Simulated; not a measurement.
# Timings for Ga13Sb14H34: PBE, B3LYP and more

Ga13Sb14H34 has 61 atoms, and is taken here with a charge of +2 and with spin multiplicity 2. A run at the B3LYP-D4/def2-SVP level (950 basis functions) took 77 s, on one NVIDIA H100 GPU and 10 threads of an AMD EPYC 7R13 (Zen 3), building on an earlier run. Every run below took under five minutes.

Neighbour distances: Ga–Sb 2.63 to 2.76 Å, Sb–H 1.71 to 1.72 Å, Ga–H 1.57 to 1.58 Å. Single points, run with an electronic-structure code. Settings: def2-SVP (950 functions); unrestricted; no search from other starts; density fitting; core potential. Each one ran with one NVIDIA H100 GPU and 10 threads of an AMD EPYC 7R13 (Zen 3).

| Method | Energy (hartree) | Wall time | Notes |
| --- | --- | --- | --- |
| PBE-D4 | −28400.11233 | 21 s | started from an earlier run |
| B3LYP-D4 | −28405.86860 | 77 s | started from an earlier run |
| PBE0-D4 | −28400.84086 | 67 s |  |

No ratio to PBE-D4 is drawn for B3LYP-D4 or PBE0-D4, because of different settings or a start from an earlier run.

The B3LYP-D4 run was launched with `dft run in.yaml --threads 10 --pin off --events-out ev --progress --plain --max-ram 110592MiB --backend cuda --devices 0, --max-vram 75GiB`.

Times are wall-clock times, each measured once on a shared host, where other jobs can slow it. The program was a development build of December 2026, and later builds may differ in speed. The results hold for the settings shown, and need not be converged.
